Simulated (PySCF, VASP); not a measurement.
# The cost of calculations on CBr2Cl2

The system is CBr2Cl2 in a periodic box. A run at the G₀W₀@PBE0 level (5 atoms, 1×1×1 k mesh) needed 45 s in PySCF, on 2 threads of an Intel Xeon at 2.7 GHz, building on an earlier run.

Cell: 5 atoms, edges of 12.000 Å, angles of 90°. Single points, run with PySCF 2.14.0. Settings: Gaussian basis def2-svp (all-electron); a 1×1×1 k mesh; no spin polarisation; integrals read from an earlier run. Each one ran with 2 threads of an Intel Xeon at 2.7 GHz.

| Method | Gap (eV) | Correlation energy (eV/atom) | Wall time | Notes |
| --- | --- | --- | --- | --- |
| RPA@PBE | – | −6.894 | 71 s | 29 frozen bands; time includes a second solve with a finite-size correction |
| G₀W₀@PBE0 | 10.39 | – | 45 s | 29 frozen bands |

No ratio is drawn from the two times, because of a start from an earlier run. The 10.39 eV of G₀W₀@PBE0 is a quasiparticle gap; its starting point has 6.45 eV.

The cell is the same as above. Single points with forces, computed with VASP 6.6.1. Settings: a 1×1×1 k mesh; no spin polarisation.

| Method | Basis | Gap (eV) | Largest force (eV/Å) | Hardware | Notes |
| --- | --- | --- | --- | --- | --- |
| AM05 | PAW (Br, C, Cl), 640 eV | 0.05 | 0.194 | 1 MPI rank, AMD EPYC 7R13 (Zen 3) |  |
| HSE06-D4 | PAW (Br, C, Cl), 520 eV | 5.37 | 0.188 | 1 MPI rank, Intel Xeon 6975P-C (Granite Rapids) | PRECFOCK = Fast; also stress |

The runs of AM05 and HSE06-D4 include a first step with PBE.

The G₀W₀@PBE0 run was launched with `OMP_NUM_THREADS=2 python -u run.py > log`.

Each time is the wall time of a single run on a host shared with other jobs, which makes it rough. Gaps lie between the cell's highest filled and lowest empty level on the k mesh. Results belong to these settings; their convergence is not shown here.
